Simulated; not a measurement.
# CHKN: results and run times by method

CHKN (SMILES C#N.[K+]) has 4 atoms, and is taken here with a charge of +1 and with spin multiplicity 1. A run at the CCSD(T)/def2-TZVPPD level (127 basis functions) needed 7.5 s, on 2 threads of an Arm Neoverse V1. Every run below took under ten seconds.

Neighbour distances: C–N 1.14 Å, C–H 1.07 Å. No bond of normal length joins K and CHN, which come within 5.45 Å. Single points, run with an electronic-structure code. Settings: def2-TZVPPD (127 functions). Hardware for each run: 2 threads of an Arm Neoverse V1.

| Method | Energy (hartree) | Correlation energy (hartree) | HOMO–LUMO gap (eV) | Wall time | Notes |
| --- | --- | --- | --- | --- | --- |
| PBE-D4 | −692.88541 | – | – | 1.1 s |  |
| r²SCAN-D4 | −693.12895 | – | – | 2.3 s |  |
| B3LYP-D4 | −693.23617 | – | – | 1.6 s |  |
| PBE0-D4 | −692.93451 | – | 7.62 | 1.2 s |  |
| ωB97M-V | −693.16677 | – | – | 5.5 s |  |
| CCSD(T) | −692.45788 | −0.52918 | – | 7.5 s | 7 frozen orbitals |

On like hardware and at like settings, r²SCAN-D4 took about 2.1 times as long as PBE-D4, ωB97M-V about 5.0 times and CCSD(T) about 6.8 times.

The CCSD(T) run was launched with `dft run in.yaml --threads 2 --pin off --events-out ev --progress --plain --max-ram 5222MiB`.

Each time is the wall time of a single run on a host shared with other jobs, which makes it rough. The times of the program are those of a development build of December 2026. Unless noted, its times include a search for a lower state from other starts. Results belong to these settings; their convergence is not shown here.
